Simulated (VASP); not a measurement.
# Timings for Li4Ti4N4F4: PBE and r²SCAN

The system is an interface cell of composition Li4Ti4N4F4. A run at the r²SCAN+rVV10 level (16 atoms, 14×14×1 k mesh) finished in 2.0 h in VASP, with 1 MPI rank on an AMD EPYC (Zen 5).

Starting cell: 16 atoms, edges of 2.828, 2.828 and 26.816 Å, angles of 90°. Relaxation of the atoms, run with VASP 6.6.1. Settings: plane waves to 650 eV with PAW (F, Li_sv, N, Ti_sv); an 8×8×1 k mesh; no spin polarisation. PBE-D3(BJ) took 82 min with 1 MPI rank on an Intel Xeon. Result: no gap.

Another structure of this composition: 16 atoms, edges of 2.809, 2.809 and 26.809 Å, angles of 90°. Single point with forces and stress, computed with VASP 6.6.1. Settings: plane waves to 720 eV with PAW (F, Li_sv, N, Ti_sv); a 14×14×1 k mesh; no spin polarisation. r²SCAN+rVV10 took 2.0 h with 1 MPI rank on an AMD EPYC (Zen 5). Result: no gap, largest force 0.059 eV/Å.

The time of r²SCAN+rVV10 includes a first step with PBE, which took 29 min.

Each step of the r²SCAN+rVV10 run was launched with `mpirun -np 1 vasp_std > vasp.out`.

Times are wall-clock times, each measured once on a host shared with other jobs, which makes it rough. Results belong to these settings; their convergence is not shown here.
